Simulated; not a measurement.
# AlAsNH3S: results and run times by method

AlAsNH3S (SMILES N[As]1[AlH][S]1) has 7 atoms, and is taken here as neutral and with spin multiplicity 3, which need not be its ground state. A run at the MP2/def2-TZVPD level (207 basis functions) needed 34 s, on 2 threads of an Arm Neoverse V1.

Neighbour distances include: As–S 2.40 Å, Al–As 2.40 Å, As–N 1.84 Å, Al–S 2.13 Å. Single points with forces, run with an electronic-structure code. Each one ran with 2 threads of an Arm Neoverse V1.
- CAM-B3LYP (aug-cc-pVTZ, 274 functions; unrestricted): 4.4 min; energy −2933.18808 hartree, dipole 1.86 D
- r²SCAN50-D3(BJ) (6-31G*, 88 functions; restricted open-shell): 19 s; energy −2932.50279 hartree, dipole 2.71 D
- MP2 (def2-TZVPD, 207 functions; 20 frozen orbitals; unrestricted; no search from other starts): 34 s; energy −2930.52619 hartree, correlation energy −0.70101 hartree

No ratio to CAM-B3LYP/aug-cc-pVTZ is drawn for MP2/def2-TZVPD, since the runs differ in settings.

The MP2/def2-TZVPD run was launched with `dft run in.yaml --threads 2 --pin off --events-out ev --progress --plain --max-ram 4352MiB`.

Each time is the wall time of a single run on a host shared with other jobs, which makes it rough. The program was a development build of December 2026, and later builds may differ in speed. Unless noted, its times include a search for a lower state from other starts. Results belong to these settings; their convergence is not shown here.
